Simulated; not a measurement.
# ReOs3: results and run times by method

The system is a crystal of composition ReOs3. A relaxation of cell and atoms at the r²SCAN level (8 atoms, 12×12×10 k mesh) finished in 5.7 min, on 1 thread of a virtual AMD Turin (Zen 5).

Starting cell: 8 atoms, space group P6_3/mmc, edges of 5.510, 5.510 and 4.341 Å, angles of 90°, 90° and 120°, 14.27 Å³ per atom. Relaxations of cell and atoms, computed with an electronic-structure code. Settings: no spin polarisation.
- PBE (plane waves to 420 eV with PAW; 6×6×4 mesh): 51 s on 1 thread of an Arm Neoverse V1; relaxed volume 14.43 Å³/atom, no gap
- r²SCAN (plane waves to 500 eV with PAW; 12×12×10 mesh): 5.7 min on 1 thread of a virtual AMD Turin (Zen 5); relaxed volume 14.16 Å³/atom, no gap

No ratio is drawn from the two times, since the runs differ in hardware and settings.

The r²SCAN run was launched with `dft run input.yaml --threads 1 --pin off --max-ram 3072MiB --backend cpu --events-out ev --progress --plain --runs-dir out`.

Each time is the wall time of a single run on a shared host, where other jobs can slow it. The program was a development build of December 2026, and later builds may differ in speed. Results belong to these settings; their convergence is not shown here.
